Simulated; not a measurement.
The cost of calculations on SnC30

The system is a supercell of composition SnC30 with a charge of +2 per cell. A run at the HSE06 level (31 atoms, 1×1×1 shifted k mesh) needed 11 s, on 8 threads of an Intel Xeon Platinum 8259CL (Cascade Lake), building on an earlier run.

Cell: 31 atoms, edges of 6.186 Å, angles of 109.5°, 5.88 Å³ per atom. Single points with forces, run with an electronic-structure code. Settings: a 1×1×1 shifted k mesh; no spin polarisation. Hardware for each run: 8 threads of an Intel Xeon Platinum 8259CL (Cascade Lake).

Method  Basis                         Gap (eV)  Largest force (eV/Å)  Wall time  Notes
PBE     PAW (an earlier set), 550 eV  1.85      0.009                 1.9 s
r²SCAN  PAW (an earlier set), 500 eV  1.95      0.137                 2.9 s
HSE06   PAW (an earlier set), 420 eV  –         0.134                 11 s       started from an earlier run; also populations and analysis of states

No ratio to PBE is drawn for r²SCAN or HSE06, since the runs differ in settings. At one k point in this cell, the results of HSE06 may be off.

The HSE06 run was launched with:
    dft run input.yaml --threads 8 --pin off --max-ram 19783MiB --backend cpu --events-out ev --progress --plain --runs-dir out

Times are wall-clock times, each measured once on a shared host, where other jobs can slow it. The times of the program are those of a development build of December 2026. Gaps lie between the cell's highest filled and lowest empty level on the k mesh. The 1×1×1 mesh is coarse, and a denser one would cost more. Results belong to these settings; their convergence is not shown here.
